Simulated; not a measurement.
# How long does PBE0 take for C6H18GaSb?

C6H18GaSb has 26 atoms, and is taken here with a charge of +1 and with spin multiplicity 2. A run at the PBE0-D4/def2-TZVP level (392 basis functions) took 53 s, on 4 threads of an Arm Neoverse V2. Every run below took under five minutes.

Neighbour distances: Ga–Sb 2.86 Å, C–Sb 2.18 Å, Ga–C 2.01 Å, C–H 1.11 Å. Single points, computed with an electronic-structure code. Settings: def2-TZVP (392 functions); unrestricted; no search from other starts; core potential. Hardware for each run: 4 threads of an Arm Neoverse V2.

| Method | Energy (hartree) | Wall time | Notes |
| --- | --- | --- | --- |
| PBE-D4 | −2403.75195 | 18 s | started from an earlier run |
| B97M-V | −2404.00393 | 74 s | started from an earlier run |
| PBE0-D4 | −2403.83713 | 53 s |  |

No ratio to PBE-D4 is drawn for B97M-V or PBE0-D4, because of different settings or a start from an earlier run.

The PBE0-D4 run was launched with `dft run in.yaml --threads 4 --pin off --events-out ev --progress --plain --max-ram 6963MiB`.

Times are wall-clock times, each measured once on a host shared with other jobs, which makes it rough. The program was a development build of December 2026, and later builds may differ in speed. Results belong to these settings; their convergence is not shown here.
